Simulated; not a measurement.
# BePd3 at 2 levels of theory: results, times and hardware

The system is a crystal of composition BePd3. A relaxation of cell and atoms at the r²SCAN level (8 atoms, 4×4×4 k mesh) needed 42 s, on 1 thread of an Intel Xeon Platinum 8488C (Sapphire Rapids). Every run below took under a minute.

Starting cell: 8 atoms, space group Pm-3n, edges of 4.748 Å, angles of 90°, 13.38 Å³ per atom. Relaxations of cell and atoms, run with an electronic-structure code. Settings: a 4×4×4 k mesh; no spin polarisation.

| Method | Basis | Relaxed volume (Å³/atom) | Gap (eV) | Wall time | Hardware |
| --- | --- | --- | --- | --- | --- |
| PBE | PAW, 420 eV | 14.36 | none | 20 s | 1 thread, Arm Neoverse V2 |
| r²SCAN | PAW, 500 eV | 14.01 | none | 42 s | 1 thread, Intel Xeon Platinum 8488C (Sapphire Rapids) |

No cost ratio is given, since the runs differ in hardware and settings.

The r²SCAN run was launched with `dft run input.yaml --threads 1 --pin off --max-ram 2560MiB --backend cpu --events-out ev --progress --plain --runs-dir out`.

Times are wall-clock times, each measured once on a shared host, where other jobs can slow it. The program was a development build of December 2026, and later builds may differ in speed. Results belong to these settings; their convergence is not shown here.
